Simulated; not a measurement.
# Timings for Cd5Te4I2: PBE, PBE0 and more

Cd5Te4I2 has 11 atoms, and is taken here with a charge of −1 and with spin multiplicity 2. A run at the PBE0-D4/def2-TZVP level (500 basis functions) took 12 s, on one NVIDIA H100 GPU and 2 threads of an AMD EPYC 7R13 (Zen 3). Every run below took under a minute.

Neighbour distances: Cd–I 2.69 Å, Cd–Te 2.61 to 2.91 Å, Cd–Cd 3.36 to 3.56 Å. Single points, run with an electronic-structure code. Settings: def2-TZVP (500 functions); unrestricted; no search from other starts; density fitting; core potential. Each one ran with one NVIDIA H100 GPU and 2 threads of an AMD EPYC 7R13 (Zen 3).
- PBE-D4 (started from an earlier run): 11 s; energy −2506.91514 hartree
- B97M-V (started from an earlier run): 14 s; energy −2506.79038 hartree
- PBE0-D4: 12 s; energy −2506.98815 hartree

No ratio to PBE-D4 is drawn for B97M-V or PBE0-D4, because of different settings or a start from an earlier run.

The PBE0-D4 run was launched with `dft run in.yaml --threads 2 --pin off --events-out ev --progress --plain --max-ram 32768MiB --backend cuda --devices 0, --max-vram 18GiB`.

Times are wall-clock times, each measured once on a shared host, where other jobs can slow it. Other jobs may have used the GPU too. The program was a development build of December 2026, and later builds may differ in speed. Results belong to these settings; their convergence is not shown here.
